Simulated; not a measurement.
# As3P2: results and run times by method

As3P2 has 5 atoms, and is taken here with a charge of +1 and with spin multiplicity 3, which need not be its ground state. A run at the CCSD(T)/def2-SVP level (132 basis functions) took 65 s, on 4 threads of an Arm Neoverse V1, building on an earlier run.

Neighbour distances: As–As 2.58 to 2.59 Å, As–P 2.40 to 2.51 Å, P–P 2.28 Å. Single points, run with an electronic-structure code. Settings: unrestricted; no search from other starts; started from an earlier run. Each one ran with 4 threads of an Arm Neoverse V1.

| Method | Basis | Energy (hartree) | Correlation energy (hartree) | Wall time | Notes |
| --- | --- | --- | --- | --- | --- |
| PBE-D4 | def2-TZVP (218 functions) | −7388.85021 | – | 5.5 s |  |
| r²SCAN-D4 | def2-TZVP (218 functions) | −7390.05614 | – | 16 s |  |
| HF | def2-TZVP (218 functions) | −7383.84340 | – | 13 s |  |
| HSE06-D4 | def2-TZVP (218 functions) | −7389.06459 | – | 16 s |  |
| PBE0-D4 | def2-TZVP (218 functions) | −7389.07101 | – | 14 s |  |
| MP2 | def2-TZVP (218 functions) | −7384.89959 | −1.05620 | 15 s | 37 frozen orbitals |
| CCSD(T) | def2-SVP (132 functions) | −7383.70319 | −0.95254 | 65 s | 37 frozen orbitals |

No ratio to PBE-D4/def2-TZVP is drawn for the higher levels, because of different settings or a start from an earlier run. ⟨S²⟩ of the unrestricted determinant reaches 2.22, against 2.00 for a pure spin state.

The CCSD(T)/def2-SVP run was launched with `dft run in.yaml --threads 4 --pin off --events-out ev --progress --plain --max-ram 8704MiB`.

Times are wall-clock times, each measured once on a host shared with other jobs, which makes it rough. The times of the program are those of a development build of December 2026. Results belong to these settings; their convergence is not shown here.
